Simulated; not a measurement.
# BSi3NH9Cl: results and run times by method

BSi3NH9Cl (SMILES [SiH3][SiH2]N([SiH3])BCl) has 15 atoms, and is taken here as neutral and with spin multiplicity 1. A run at the CCSD(T)/def2-SVP level (145 basis functions) took 39 s, on 2 threads of an Arm Neoverse V2.

Neighbour distances include: Si–Si 2.35 Å, B–Cl 1.78 Å, Si–N 1.78 Å, B–N 1.41 Å. Single points, computed with an electronic-structure code. Each run used 2 threads of an Arm Neoverse V2.

| Method | Basis | Energy (hartree) | Correlation energy (hartree) | Wall time | Notes |
| --- | --- | --- | --- | --- | --- |
| MP2 | def2-TZVPP (356 functions) | −1411.74602 | −0.87574 | 22 s | 22 frozen orbitals |
| CCSD(T) | def2-SVP (145 functions) | −1411.10702 | −0.79518 | 39 s | 22 frozen orbitals |

No cost ratio is given, since the runs differ in settings.

Another geometry was used too. Neighbour distances include: Si–Si 2.31 Å, B–Cl 1.72 Å, Si–N 1.75 to 1.79 Å, B–N 1.39 Å. Single point, computed with an electronic-structure code. Settings: def2-SVP (145 functions); no search from other starts. r²SCAN-D4 took 4.8 s on 2 threads of an Arm Neoverse V2. Result: energy −1413.15724 hartree, HOMO–LUMO gap 5.94 eV.

The CCSD(T)/def2-SVP run was launched with `dft run input.yaml --threads 2 --pin off --max-ram 6090MiB --events-out events.jsonl --progress --plain --runs-dir runs`.

Each time is the wall time of a single run on a shared host, where other jobs can slow it. The program was a development build of December 2026, and later builds may differ in speed. Unless noted, its times include a search for a lower state from other starts. The results hold for the settings shown, and need not be converged.
